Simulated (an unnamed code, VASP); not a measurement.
What HSE06 cost for Cs8Sn7GeI24

The system is a supercell of composition Cs8Sn7GeI24. A run at the HSE06 level (40 atoms, 1×1×1 shifted k mesh) took 47 s in the unnamed code, on one NVIDIA H100 GPU and 4 threads of an AMD EPYC 7R13 (Zen 3).

Cell: 40 atoms, edges of 12.314 Å, angles of 90°, 46.69 Å³ per atom. Single points with forces, populations and analysis of states, run with the unnamed code. Settings: a 1×1×1 shifted k mesh; no spin polarisation; symmetry off.

Method  Basis        Gap (eV)  Largest force (eV/Å)  Wall time  Hardware
r²SCAN  PAW, 500 eV  2.41      0.138                 2.4 min    4 threads, AMD EPYC 7R13 (Zen 3)
HSE06   PAW, 420 eV  2.83      0.110                 47 s       1 × NVIDIA H100 + 4 threads, AMD EPYC 7R13 (Zen 3)

No cost ratio is given, since the runs differ in hardware and settings.

The cell is the same as above. Single points with forces and stress, run with VASP 6.6.1. Settings: a 1×1×1 shifted k mesh; no spin polarisation; symmetry off.

Method  Basis                               Gap (eV)  Pressure (GPa)  Largest force (eV/Å)  Hardware
PBEsol  PAW (Cs_sv, Ge_d, I, Sn_d), 410 eV  2.09      0.0             0.031                 1 MPI rank, AMD EPYC 7R13 (Zen 3)
r²SCAN  PAW (Cs_sv, Ge_d, I, Sn_d), 450 eV  2.31      0.9             0.154                 4 MPI ranks, Intel Xeon Platinum 8259CL (Cascade Lake)

The HSE06 run was launched with:
    dft run in.yaml --threads 4 --pin off --max-ram 42750MiB --runs-dir r --events-out ev --progress --plain --backend cuda --devices 0, --max-vram 37GiB

Times are wall-clock times, each measured once on a shared host, where other jobs can slow it. Other jobs may have used the GPU too. The unnamed code was a development build of December 2026, and later builds may differ in speed. Gaps lie between the cell's highest filled and lowest empty level on the k mesh. Results belong to these settings; their convergence is not shown here.
